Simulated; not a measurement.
Al2B2: results and run times by method

Al2B2 has 4 atoms, and is taken here as neutral and with spin multiplicity 1. A run at the CCSD(T)/def2-TZVPP level (146 basis functions) finished in 19 s, on 2 threads of an Arm Neoverse V2, building on an earlier run. Every run below took under a minute.

Neighbour distances: Al–B 2.17 Å, B–B 1.48 Å. Single points, computed with an electronic-structure code. Settings: no search from other starts. Each run used 2 threads of an Arm Neoverse V2.

Method        Basis                       Energy (hartree)  Correlation energy (hartree)  HOMO–LUMO gap (eV)  Wall time  Notes
PBE-D4        def2-TZVP (136 functions)   −534.07038        –                             0.37                1.4 s      started from an earlier run
revPBE-D4     def2-TZVP (136 functions)   −534.31188        –                             0.38                1.4 s      started from an earlier run
r²SCAN-D4     def2-TZVP (136 functions)   −534.31338        –                             0.48                3.2 s      started from an earlier run
HF            STO-3G (28 functions)       −526.40696        –                             8.02                0.10 s
B3LYP-D4      def2-TZVP (136 functions)   −534.45258        –                             1.45                1.8 s      started from an earlier run
CAM-B3LYP-D4  def2-TZVP (136 functions)   −534.35153        –                             3.69                2.1 s      started from an earlier run
r²SCANh-D4    def2-TZVP (136 functions)   −534.30384        –                             0.99                3.3 s      started from an earlier run
MP2           def2-TZVP (136 functions)   −533.35063        −0.34956                      –                   1.8 s      12 frozen orbitals; started from an earlier run
RPA@PBE       def2-TZVP (136 functions)   −533.56085        −0.59728                      –                   4.8 s      12 frozen orbitals; started from an earlier run
CCSD(T)       def2-TZVPP (146 functions)  −533.39837        −0.39714                      –                   19 s       12 frozen orbitals; started from an earlier run

No ratio to PBE-D4/def2-TZVP is drawn for the higher levels, because of different settings or a start from an earlier run.

The CCSD(T)/def2-TZVPP run was launched with:
    dft run in.yaml --threads 2 --pin off --events-out ev --progress --plain --max-ram 4352MiB

Times are wall-clock times, each measured once on a host shared with other jobs, which makes it rough. The program was a development build of December 2026, and later builds may differ in speed. Results belong to these settings; their convergence is not shown here.
